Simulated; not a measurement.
# How long does PBE0 take for SnH4O4?

SnH4O4 has 9 atoms, and is taken here with a charge of −1 and with spin multiplicity 2. A run at the PBE0-D4/def2-TZVPD level (252 basis functions) finished in 12 s, on 4 threads of an Arm Neoverse V1, building on an earlier run. Every run below took under a minute.

Neighbour distances: Sn–O 1.88 to 2.37 Å, O–O 1.45 Å, Sn–H 1.71 Å, O–H 0.97 to 1.05 Å. Single points, computed with an electronic-structure code. Settings: def2-TZVPD (252 functions); unrestricted; no search from other starts; core potential; started from an earlier run. Each run used 4 threads of an Arm Neoverse V1.
- PBE-D4: 6.0 s; energy −517.35739 hartree
- r²SCAN-D4: 13 s; energy −517.58817 hartree
- PBE0-D4: 12 s; energy −517.33216 hartree

No ratio to PBE-D4 is drawn for r²SCAN-D4 or PBE0-D4, because of a start from an earlier run. The highest filled level lies above zero in at least one run, where the extra charge is then held only by the finite basis.

The PBE0-D4 run was launched with `dft run in.yaml --threads 4 --pin off --events-out ev --progress --plain --max-ram 3916MiB`.

Times are wall-clock times, each measured once on a host shared with other jobs, which makes it rough. The times of the program are those of a development build of December 2026. The results hold for the settings shown, and need not be converged.
